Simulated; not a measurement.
# CH5KSn: results and run times by method

CH5KSn has 8 atoms, and is taken here as neutral and with spin multiplicity 1. A run at the CCSD(T)/def2-TZVP level (144 basis functions) finished in 27 s, on 2 threads of an Arm Neoverse V2.

Neighbour distances include: K–Sn 3.33 Å, Sn–C 2.32 Å, K–C 3.18 Å, Sn–H 1.87 Å. Single points, run with an electronic-structure code. Settings: core potential. Each run used 2 threads of an Arm Neoverse V2.

| Method | Basis | Energy (hartree) | Correlation energy (hartree) | HOMO–LUMO gap (eV) | Dipole (D) | Wall time | Notes |
| --- | --- | --- | --- | --- | --- | --- | --- |
| PBE0 | def2-TZVPD (174 functions) | −855.13670 | – | 3.59 | 9.00 | 4.8 s | also forces |
| CCSD(T) | def2-TZVP (144 functions) | −854.02070 | −0.73001 | – | – | 27 s | 10 frozen orbitals |

No ratio is drawn from the two times, since the runs differ in settings.

The CCSD(T)/def2-TZVP run was launched with `dft run input.yaml --threads 2 --pin off --max-ram 4350MiB --events-out events.jsonl --progress --plain --runs-dir runs`.

Each time is the wall time of a single run on a shared host, where other jobs can slow it. The program was a development build of December 2026, and later builds may differ in speed. Unless noted, its times include a search for a lower state from other starts. The results hold for the settings shown, and need not be converged.
